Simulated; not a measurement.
# How long does CCSD(T) take for MgAl?

MgAl has 2 atoms, and is taken here as neutral and with spin multiplicity 4, which need not be its ground state. A run at the CCSD(T)/def2-QZVPP level (133 basis functions) took 29 s, on 4 threads of an Arm Neoverse V2.

Neighbour distances: Mg–Al 2.70 Å. Single points, run with an electronic-structure code. Settings: def2-QZVPP (133 functions); unrestricted.

| Method | Energy (hartree) | Correlation energy (hartree) | Wall time | Hardware | Notes |
| --- | --- | --- | --- | --- | --- |
| BLYP | −442.42244 | – | 18 s | 1 thread, Arm Neoverse V2 |  |
| PBE | −442.15834 | – | 16 s | 1 thread, Arm Neoverse V2 |  |
| B97M-V | −442.30481 | – | 51 s | 1 thread, Arm Neoverse V2 |  |
| r²SCAN | −442.36174 | – | 53 s | 1 thread, Arm Neoverse V2 |  |
| HF | −441.47049 | – | 12 s | 1 thread, Arm Neoverse V2 |  |
| B3LYP | −442.44906 | – | 26 s | 1 thread, Arm Neoverse V2 |  |
| PBE0 | −442.19549 | – | 25 s | 1 thread, Arm Neoverse V2 |  |
| ωB97M-V | −442.36922 | – | 75 s | 1 thread, Arm Neoverse V2 |  |
| B2PLYP | −442.17590 | – | 23 s | 1 thread, Arm Neoverse V2 | 10 frozen orbitals |
| CCSD(T) | −441.54681 | −0.07631 | 29 s | 4 threads, Arm Neoverse V2 | 10 frozen orbitals |

No ratio to PBE is drawn for the higher levels, because of different hardware or searches for a lower state.

The CCSD(T) run was launched with `dft run in.yaml --threads 4 --pin off --events-out ev --progress --plain --max-ram 9574MiB`.

Each time is the wall time of a single run on a shared host, where other jobs can slow it. The times of the program are those of a development build of December 2026. Unless noted, its times include a search for a lower state from other starts. The results hold for the settings shown, and need not be converged.
